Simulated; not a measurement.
# How long does PBE0 take for Hf2H8O8?

Hf2H8O8 has 18 atoms, and is taken here as neutral and with spin multiplicity 3, which need not be its ground state. A run at the PBE0-D4/def2-TZVP level (376 basis functions) needed 17 s, on one NVIDIA H100 GPU and 2 threads of an AMD EPYC 7R13 (Zen 3). Every run below took under a minute.

Neighbour distances: Hf–Hf 3.65 Å, Hf–O 1.95 to 2.19 Å, O–H 0.96 to 0.97 Å. Single points, computed with an electronic-structure code. Settings: def2-TZVP (376 functions); unrestricted; no search from other starts; core potential. Hardware for each run: one NVIDIA H100 GPU and 2 threads of an AMD EPYC 7R13 (Zen 3).
- PBE-D4 (started from an earlier run): 11 s; energy −702.71822 hartree
- r²SCAN-D4 (started from an earlier run): 17 s; energy −703.04853 hartree
- PBE0-D4: 17 s; energy −702.59270 hartree

No ratio to PBE-D4 is drawn for r²SCAN-D4 or PBE0-D4, because of different settings or a start from an earlier run.

The PBE0-D4 run was launched with `dft run in.yaml --threads 2 --pin off --events-out ev --progress --plain --max-ram 20480MiB --backend cuda --devices 0, --max-vram 18GiB`.

Times are wall-clock times, each measured once on a host shared with other jobs, which makes it rough. Other jobs may have used the GPU too. The times of the program are those of a development build of December 2026. Results belong to these settings; their convergence is not shown here.
